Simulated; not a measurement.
The cost of calculations on C2H4FIn

C2H4FIn (SMILES C[CH-][In+][F]) has 8 atoms, and is taken here as neutral and with spin multiplicity 1. A run at the r²SCAN-D4/def2-SVP level (88 basis functions) took 3.6 s, on 1 thread of an Arm Neoverse V1.

Neighbour distances: In–F 2.17 Å, In–C 2.64 Å, C–C 1.41 Å, C–H 1.09 to 1.14 Å. Single points, computed with an electronic-structure code. Each run used 1 thread of an Arm Neoverse V1.

Method     Basis                    Energy (hartree)  Wall time  Notes
r²SCAN-D4  def2-SVP (88 functions)  −368.35687        3.6 s      no search from other starts; core potential
HF         STO-3G (46 functions)    −5857.83093       0.71 s

No ratio is drawn from the two times, since the runs differ in settings.

The r²SCAN-D4/def2-SVP run was launched with:
    dft run input.yaml --threads 1 --pin off --max-ram 2610MiB --events-out events.jsonl --progress --plain --runs-dir runs

Times are wall-clock times, each measured once on a host shared with other jobs, which makes it rough. The times of the program are those of a development build of December 2026. Unless noted, its times include a search for a lower state from other starts. The results hold for the settings shown, and need not be converged.
